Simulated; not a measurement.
# How long does MP2 take for Si4PH11?

Si4PH11 (SMILES [SiH3][SiH]([SiH3])[SiH2]P) has 16 atoms, and is taken here as neutral and with spin multiplicity 1. A run at the MP2/def2-TZVPP level (364 basis functions) finished in 7.8 s, on 4 threads of an Arm Neoverse V2. Every run below took under a minute.

Neighbour distances: Si–P 2.29 Å, Si–Si 2.35 Å, P–H 1.44 Å, Si–H 1.51 Å. Single points, run with an electronic-structure code. Each run used 4 threads of an Arm Neoverse V2.
- MP2 (def2-TZVPP, 364 functions; 25 frozen orbitals): 7.8 s; energy −1503.58796 hartree, correlation energy −0.66901 hartree
- CCSD(T) (def2-SVP, 145 functions; 25 frozen orbitals): 10 s; energy −1503.04712 hartree, correlation energy −0.65535 hartree

No cost ratio is given, since the runs differ in settings.

Another geometry was used too. Neighbour distances: Si–P 2.24 Å, Si–Si 2.34 Å, P–H 1.38 Å, Si–H 1.46 to 1.48 Å. Single point, run with an electronic-structure code. Settings: def2-SVP (145 functions); no search from other starts. r²SCAN-D4 took 1.8 s on 4 threads of an Arm Neoverse V2. Result: energy −1505.32247 hartree.

The MP2/def2-TZVPP run was launched with `dft run input.yaml --threads 4 --pin off --max-ram 7830MiB --events-out events.jsonl --progress --plain --runs-dir runs`.

Times are wall-clock times, each measured once on a host shared with other jobs, which makes it rough. The times of the program are those of a development build of December 2026. Unless noted, its times include a search for a lower state from other starts. Results belong to these settings; their convergence is not shown here.
